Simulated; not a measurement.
# How long does PBE0 take for Ru3Al2?

Ru3Al2 has 5 atoms, and is taken here with a charge of −1 and with spin multiplicity 2. A run at the PBE0-D4/def2-TZVPD level (206 basis functions) finished in 64 s, on 4 threads of an Arm Neoverse V1.

Neighbour distances: Ru–Ru 2.26 to 3.59 Å, Ru–Al 2.45 to 2.55 Å. Single points, computed with an electronic-structure code. Settings: def2-TZVPD (206 functions); unrestricted; no search from other starts; core potential. Hardware for each run: 4 threads of an Arm Neoverse V1.
- PBE-D4 (started from an earlier run): 32 s; energy −769.55506 hartree
- r²SCAN-D4 (started from an earlier run): 75 s; energy −769.75800 hartree
- PBE0-D4: 64 s; energy −769.38118 hartree

No ratio to PBE-D4 is drawn for r²SCAN-D4 or PBE0-D4, because of different settings or a start from an earlier run. The highest filled level lies above zero in at least one run, where the extra charge is then held only by the finite basis. ⟨S²⟩ of the unrestricted determinant reaches 2.41, against 0.75 for a pure spin state.

The PBE0-D4 run was launched with `dft run in.yaml --threads 4 --pin off --events-out ev --progress --plain --max-ram 4787MiB`.

Each time is the wall time of a single run on a shared host, where other jobs can slow it. The program was a development build of December 2026, and later builds may differ in speed. Results belong to these settings; their convergence is not shown here.
